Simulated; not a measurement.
C4H8FGeN at 3 levels of theory: results, times and hardware

C4H8FGeN (SMILES C[CH](CF)[GeH2][C]#N) has 15 atoms, and is taken here as neutral and with spin multiplicity 1. A run at the CCSD(T)/def2-SVP level (156 basis functions) finished in 57 s, on 4 threads of an Arm Neoverse V1. Every run below took under a minute.

Neighbour distances include: Ge–C 1.93 to 1.97 Å, C–F 1.38 Å, C–N 1.16 Å, C–C 1.51 to 1.52 Å. Single points, computed with an electronic-structure code. Each run used 4 threads of an Arm Neoverse V1.

Method   Basis                       Energy (hartree)  Correlation energy (hartree)  Wall time  Notes
MP2      def2-TZVPP (346 functions)  −2386.86529       −1.36329                      11 s       15 frozen orbitals
CCSD(T)  def2-SVP (156 functions)    −2386.07847       −1.20384                      57 s       15 frozen orbitals

No ratio is drawn from the two times, since the runs differ in settings.

Another geometry was used too. Neighbour distances include: Ge–C 1.91 to 2.00 Å, C–F 1.38 Å, C–N 1.14 Å, C–C 1.52 Å. Single point, computed with an electronic-structure code. Settings: def2-SVP (156 functions); no search from other starts. r²SCAN-D4 took 2.3 s on 4 threads of an Arm Neoverse V1. Result: energy −2388.14045 hartree.

The CCSD(T)/def2-SVP run was launched with:
    dft run input.yaml --threads 4 --pin off --max-ram 7830MiB --events-out events.jsonl --progress --plain --runs-dir runs

Each time is the wall time of a single run on a shared host, where other jobs can slow it. The times of the program are those of a development build of December 2026. Unless noted, its times include a search for a lower state from other starts. The results hold for the settings shown, and need not be converged.
